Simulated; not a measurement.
# C20H4CoF8N4 at 6 levels of theory: results, times and hardware

C20H4CoF8N4 has 37 atoms, and is taken here with a charge of +1 and with spin multiplicity 3, which need not be its ground state. A run at the B2PLYP/def2-SVP level (499 basis functions) finished in 83 s, on one NVIDIA H100 GPU and 2 threads of an AMD EPYC 7R13 (Zen 3), building on an earlier run. Every run below took under five minutes.

Neighbour distances include: Co–N 1.97 Å, C–F 1.33 Å, C–N 1.38 Å, C–C 1.37 to 1.45 Å. Single points, computed with an electronic-structure code. Settings: def2-SVP (499 functions); unrestricted; no search from other starts; density fitting. Each run used one NVIDIA H100 GPU and 2 threads of an AMD EPYC 7R13 (Zen 3).

| Method | Energy (hartree) | Wall time | Notes |
| --- | --- | --- | --- |
| PBE-D4 | −3161.33715 | 14 s | started from an earlier run |
| r²SCAN-D4 | −3162.50511 | 23 s | started from an earlier run |
| BHLYP-D4 | −3162.35392 | 50 s | started from an earlier run |
| PBE0-D4 | −3161.21492 | 27 s |  |
| r²SCANh-D4 | −3162.28825 | 33 s | started from an earlier run |
| B2PLYP | −3161.36789 | 83 s | 37 frozen orbitals; started from an earlier run |

No ratio to PBE-D4 is drawn for the higher levels, because of different settings or a start from an earlier run. ⟨S²⟩ of the unrestricted determinant reaches 3.22, against 2.00 for a pure spin state.

The B2PLYP run was launched with `dft run in.yaml --threads 2 --pin off --events-out ev --progress --plain --max-ram 22528MiB --backend cuda --devices 0, --max-vram 18GiB`.

Times are wall-clock times, each measured once on a shared host, where other jobs can slow it. Other jobs may have used the GPU too. The times of the program are those of a development build of December 2026. The results hold for the settings shown, and need not be converged.
